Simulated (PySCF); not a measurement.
# What BHandHLYP and PBE0 cost for C6H9F

C6H9F (SMILES C=CC=CCCF) has 16 atoms, and is taken here as neutral and with spin multiplicity 1. A TDDFT calculation at the PBE0/def2-SVPD level (215 basis functions) needed 17 s in PySCF, on 1 thread of an AMD EPYC 9R45 (Zen 5). Every run below took under a minute.

Neighbour distances: C–F 1.37 Å, C–C 1.33 to 1.53 Å, C–H 1.08 to 1.10 Å. TDDFT calculations with polarisability, computed with PySCF 2.14.0 (with in-house routines). Settings: density fitting. Hardware for each run: 1 thread of an AMD EPYC 9R45 (Zen 5).

| Method | Basis | Lowest singlet excitation (eV) | HOMO–LUMO gap (eV) | Wall time | Notes |
| --- | --- | --- | --- | --- | --- |
| BHandHLYP | 6-31++G** (180 functions) | 5.60 | 7.63 | 13 s | 3 singlets and 5 triplets; continuum solvent, methanol |
| PBE0 | def2-SVPD (215 functions) | 5.73 | 5.88 | 17 s | 6 singlets and 2 triplets |

No cost ratio is given, since the runs differ in settings.

Times are wall-clock times, each measured once on a host shared with other jobs, which makes it rough. Results belong to these settings; their convergence is not shown here.
